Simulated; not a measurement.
# Timings for Ga26Sb27: PBE, HSE06 and more

The system is a supercell of composition Ga26Sb27 with a charge of −3 per cell. A run at the HSE06 level (53 atoms, 1×1×1 shifted k mesh) finished in 45 s, on one NVIDIA H100 GPU and 2 threads of an AMD EPYC 7R13 (Zen 3).

Cell: 53 atoms, edges of 13.009 Å, angles of 60°, 29.37 Å³ per atom. Single points with forces, run with an electronic-structure code. Settings: no spin polarisation. Hardware for each run: one NVIDIA H100 GPU and 2 threads of an AMD EPYC 7R13 (Zen 3).

| Method | Basis | k mesh | Gap (eV) | Largest force (eV/Å) | Wall time |
| --- | --- | --- | --- | --- | --- |
| PBE | PAW (an earlier set), 420 eV | 2×2×2 shifted | 0.13 | 0.428 | 7.5 s |
| r²SCAN | PAW (an earlier set), 500 eV | 1×1×1 shifted | 0.21 | 0.290 | 11 s |
| HSE06 | PAW (an earlier set), 420 eV | 1×1×1 shifted | – | 0.281 | 45 s |

No ratio to PBE is drawn for r²SCAN or HSE06, since the runs differ in settings. At one k point in this cell, the results of HSE06 may be off.

Times are wall-clock times, each measured once on a host shared with other jobs, which makes it rough. Other jobs may have used the GPU too. The times of the program are those of a development build of December 2026. Gaps lie between the cell's highest filled and lowest empty level on the k mesh. The results hold for the settings shown, and need not be converged.
